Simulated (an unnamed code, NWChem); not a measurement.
# The cost of calculations on C2H8OSi2

C2H8OSi2 (SMILES C1C[SiH2][SiH2]O1) has 13 atoms, and is taken here as neutral and with spin multiplicity 1. A run at the CCSD(T)/def2-TZVPP level (289 basis functions) needed 3.6 min in the unnamed code, on 4 threads of an Arm Neoverse V1.

Neighbour distances include: Si–Si 2.34 Å, Si–O 1.66 Å, Si–C 1.90 Å, C–O 1.42 Å. Single points, computed with the unnamed code. Each one ran with 4 threads of an Arm Neoverse V1.

| Method | Basis | Energy (hartree) | Correlation energy (hartree) | HOMO–LUMO gap (eV) | Dipole (D) | Wall time | Notes |
| --- | --- | --- | --- | --- | --- | --- | --- |
| BLYP-D4 | def2-TZVPP (289 functions) | −735.29250 | – | 5.42 | – | 2.6 s |  |
| revPBE-D4 | def2-TZVPP (289 functions) | −735.20064 | – | 5.46 | – | 2.4 s |  |
| B97M-V | def2-TZVPP (289 functions) | −735.17335 | – | 5.87 | – | 12 s |  |
| r²SCAN-D4 | def2-TZVPP (289 functions) | −735.20376 | – | 6.00 | 1.35 | 6.0 s | also forces |
| HSE06-D4 | def2-TZVPP (289 functions) | −734.90527 | – | 6.64 | – | 4.3 s |  |
| PBE0-D4 | def2-TZVPP (289 functions) | −734.92774 | – | 7.41 | – | 3.9 s |  |
| r²SCANh-D4 | def2-TZVPP (289 functions) | −735.19383 | – | 6.71 | – | 7.0 s |  |
| B2PLYP | def2-TZVPP (289 functions) | −734.97124 | – | – | – | 7.0 s | 13 frozen orbitals |
| MP2 | def2-QZVPP (551 functions) | −734.13650 | −0.87947 | – | – | 31 s | 13 frozen orbitals |
| RPA@PBE | def2-TZVPP (289 functions) | −734.57242 | −1.40825 | – | – | 7.0 s | 13 frozen orbitals |
| CCSD(T) | def2-TZVPP (289 functions) | −734.14227 | −0.91050 | – | – | 3.6 min | 13 frozen orbitals |

With matching settings and hardware, B2PLYP/def2-TZVPP took about 2.7 times as long as BLYP-D4/def2-TZVPP, RPA@PBE/def2-TZVPP about 2.7 times and CCSD(T)/def2-TZVPP about 83 times. No ratio to BLYP-D4/def2-TZVPP is drawn for r²SCAN-D4/def2-TZVPP or MP2/def2-QZVPP, since the runs differ in settings.

Neighbour distances include: Si–Si 2.34 Å, Si–O 1.66 Å, Si–C 1.90 Å, C–O 1.42 Å. Single points, computed with NWChem 7.3.0.

| Method | Basis | Energy (hartree) | Correlation energy (hartree) | HOMO–LUMO gap (eV) | Dipole (D) | Notes |
| --- | --- | --- | --- | --- | --- | --- |
| M06-2X | 6-311G** (154 functions) | −735.19394 | – | 9.30 | 1.42 | also forces |
| CCSD(T) | cc-pVDZ (118 functions) | −733.88904 | −0.74571 | – | – | 13 frozen orbitals |

The CCSD(T)/def2-TZVPP run was launched with `dft run in.yaml --threads 4 --pin off --events-out ev --progress --plain --max-ram 10444MiB`.

Times are wall-clock times, each measured once on a host shared with other jobs, which makes it rough. The unnamed code was a development build of December 2026, and later builds may differ in speed. Unless noted, its times include a search for a lower state from other starts. Results belong to these settings; their convergence is not shown here.
